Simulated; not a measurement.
# Timings for CH5F2GaSi: BLYP, CCSD(T) and more

CH5F2GaSi (SMILES [F][Ga]([F])[CH2][SiH3]) has 10 atoms, and is taken here as neutral and with spin multiplicity 1. A run at the CCSD(T)/def2-TZVPP level (253 basis functions) took 4.8 min, on 4 threads of an Arm Neoverse V2. Every run below took under five minutes.

Neighbour distances include: Ga–F 1.75 Å, Ga–C 1.93 Å, Si–C 1.88 Å, Si–H 1.49 Å. Single points, run with an electronic-structure code. Hardware for each run: 4 threads of an Arm Neoverse V2.

| Method | Basis | Energy (hartree) | Correlation energy (hartree) | HOMO–LUMO gap (eV) | Dipole (D) | Wall time | Notes |
| --- | --- | --- | --- | --- | --- | --- | --- |
| BLYP-D4 | def2-TZVPP (253 functions) | −2455.40110 | – | 5.90 | – | 2.7 s |  |
| revPBE-D4 | def2-TZVPP (253 functions) | −2455.09271 | – | 6.05 | – | 2.6 s |  |
| B97M-V | def2-TZVPP (253 functions) | −2454.84294 | – | 6.45 | – | 12 s |  |
| r²SCAN-D4 | def2-TZVPP (253 functions) | −2455.21849 | – | 6.64 | 3.37 | 6.5 s | also forces |
| HSE06-D4 | def2-TZVPP (253 functions) | −2454.72903 | – | 7.48 | – | 4.2 s |  |
| PBE0-D4 | def2-TZVPP (253 functions) | −2454.74716 | – | 8.25 | – | 4.0 s |  |
| r²SCANh-D4 | def2-TZVPP (253 functions) | −2455.19349 | – | 7.46 | – | 7.5 s |  |
| B2PLYP | def2-TZVPP (253 functions) | −2454.73383 | – | – | – | 7.0 s | 17 frozen orbitals |
| MP2 | def2-QZVPP (480 functions) | −2453.46167 | −1.34344 | – | – | 29 s | 17 frozen orbitals |
| RPA@PBE | def2-TZVPP (253 functions) | −2453.59593 | −1.62586 | – | – | 6.5 s | 17 frozen orbitals |
| CCSD(T) | def2-TZVPP (253 functions) | −2453.14382 | −1.08683 | – | – | 4.8 min | 17 frozen orbitals |

On like hardware and at like settings, B2PLYP/def2-TZVPP took about 2.6 times as long as BLYP-D4/def2-TZVPP, RPA@PBE/def2-TZVPP about 2.5 times and CCSD(T)/def2-TZVPP about 110 times. No ratio to BLYP-D4/def2-TZVPP is drawn for r²SCAN-D4/def2-TZVPP or MP2/def2-QZVPP, since the runs differ in settings.

The CCSD(T)/def2-TZVPP run was launched with `dft run in.yaml --threads 4 --pin off --events-out ev --progress --plain --max-ram 10444MiB`.

Times are wall-clock times, each measured once on a host shared with other jobs, which makes it rough. The program was a development build of December 2026, and later builds may differ in speed. Unless noted, its times include a search for a lower state from other starts. The results hold for the settings shown, and need not be converged.
